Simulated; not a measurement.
# What PBE and CCSDT(Q) cost for SiSF

SiSF has 3 atoms, and is taken here as neutral and with spin multiplicity 4, which need not be its ground state. A run at the CCSDT(Q)/cc-pVDZ level (50 basis functions) took 3.4 min, on 1 thread of an AMD EPYC. Every run below took under five minutes.

Neighbour distances: Si–S 1.95 Å, Si–F 1.59 Å. Single points, computed with an electronic-structure code. Each run used 1 thread of an AMD EPYC.

| Method | Basis | Energy (hartree) | Correlation energy (hartree) | Wall time | Notes |
| --- | --- | --- | --- | --- | --- |
| BLYP | cc-pVDZ (50 functions) | −787.40823 | – | 9.5 s | unrestricted |
| PBE | cc-pVDZ (50 functions) | −787.00840 | – | 10 s | unrestricted |
| r²SCAN | cc-pVDZ (50 functions) | −787.33347 | – | 25 s | unrestricted |
| HF | cc-pVDZ (50 functions) | −785.84621 | – | 5.5 s | unrestricted |
| B3LYP | cc-pVDZ (50 functions) | −787.45068 | – | 14 s | unrestricted |
| PBE0 | cc-pVDZ (50 functions) | −787.07016 | – | 14 s | unrestricted |
| ωB97M-V | cc-pVDZ (50 functions) | −787.35294 | – | 53 s | unrestricted |
| B2PLYP | cc-pVDZ (50 functions) | −787.08621 | – | 16 s | 11 frozen orbitals; unrestricted |
| MP2 | 6-31G (35 functions) | −785.89288 | −0.18873 | 4.9 s | no frozen orbitals; restricted open-shell |
| RPA@PBE | cc-pVDZ (50 functions) | −786.37651 | −0.56369 | 17 s | 11 frozen orbitals; unrestricted |
| CCSD(T) | cc-pVDZ (50 functions) | −786.22116 | −0.37495 | 36 s | 11 frozen orbitals; unrestricted |
| CCSDT(Q) | cc-pVDZ (50 functions) | −786.22310 | −0.37688 | 3.4 min | 11 frozen orbitals; unrestricted |

No ratio to PBE/cc-pVDZ is drawn for the higher levels, because of different settings or searches for a lower state. CCSDT(Q)/cc-pVDZ lies 1.94 millihartree below CCSD(T)/cc-pVDZ.

The CCSDT(Q)/cc-pVDZ run was launched with `dft run in.yaml --threads 1 --pin off --events-out ev --progress --plain --max-ram 2393MiB`.

Each time is the wall time of a single run on a host shared with other jobs, which makes it rough. The program was a development build of December 2026, and later builds may differ in speed. Unless noted, its times include a search for a lower state from other starts. Results belong to these settings; their convergence is not shown here.
